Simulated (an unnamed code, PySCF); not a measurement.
# What r²SCAN cost for CH11ClSi4

CH11ClSi4 (SMILES [SiH3]C[Si]([SiH3])([SiH3])Cl) has 17 atoms, and is taken here as neutral and with spin multiplicity 1. An NMR calculation at the PBE0/pcSseg-1 level (192 basis functions) finished in PySCF.

Neighbour distances include: Si–Cl 2.08 Å, Si–Si 2.33 to 2.34 Å, Si–C 1.90 to 1.92 Å, Si–H 1.46 to 1.47 Å. Single points, computed with the unnamed code. Each run used 4 threads of an Intel Xeon Platinum 8375C (Ice Lake).
- r²SCAN-D4 (def2-SVP, 159 functions; no search from other starts): 1.6 s; energy −1662.24074 hartree
- HF (STO-3G, 61 functions): 0.24 s; energy −1640.92257 hartree

No ratio is drawn from the two times, since the runs differ in settings.

Another geometry was used too. Neighbour distances include: Si–Cl 2.09 Å, Si–Si 2.33 Å, Si–C 1.90 to 1.92 Å, Si–H 1.46 to 1.47 Å. NMR calculation with field gradients and fields on a grid, run with PySCF 2.14.0 (with in-house routines). Settings: pcSseg-1 (192 functions); density fitting; PBE0. Result: mean C shielding 181.8 ppm, mean H shielding 28.53 ppm, HOMO–LUMO gap 7.08 eV.

The r²SCAN-D4/def2-SVP run was launched with `dft run input.yaml --threads 4 --pin off --max-ram 7830MiB --events-out events.jsonl --progress --plain --runs-dir runs`.

Times are wall-clock times, each measured once on a host shared with other jobs, which makes it rough. The unnamed code was a development build of December 2026, and later builds may differ in speed. Unless noted, its times include a search for a lower state from other starts. Results belong to these settings; their convergence is not shown here.
